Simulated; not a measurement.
# Mg31SbS32: results and run times by method

The system is a supercell of composition Mg31SbS32 with a charge of +3 per cell. A run at the HSE06 level (64 atoms, 1×1×1 shifted k mesh) took 14 s, on one NVIDIA GB200 GPU and 8 threads of an Arm Neoverse V2. Every run below took under a minute.

Cell: 64 atoms, edges of 10.364 Å, angles of 90°, 17.39 Å³ per atom. Single points with forces, populations and analysis of states, run with an electronic-structure code. Settings: a 1×1×1 shifted k mesh; no spin polarisation; symmetry off. Hardware for each run: one NVIDIA GB200 GPU and 8 threads of an Arm Neoverse V2.
- r²SCAN (plane waves to 500 eV with PAW): 3.7 s; gap 0.85 eV, largest force 0.100 eV/Å
- HSE06 (plane waves to 420 eV with PAW): 14 s; gap 1.38 eV, largest force 0.290 eV/Å

No ratio is drawn from the two times, since the runs differ in settings.

The HSE06 run was launched with `dft run in.yaml --threads 8 --pin off --max-ram 118750MiB --runs-dir r --events-out ev --progress --plain --backend cuda --devices 0, --max-vram 170GiB`.

Each time is the wall time of a single run on a host shared with other jobs, which makes it rough. Other jobs may have used the GPU too. The times of the program are those of a development build of December 2026. Gaps lie between the cell's highest filled and lowest empty level on the k mesh. Results belong to these settings; their convergence is not shown here.
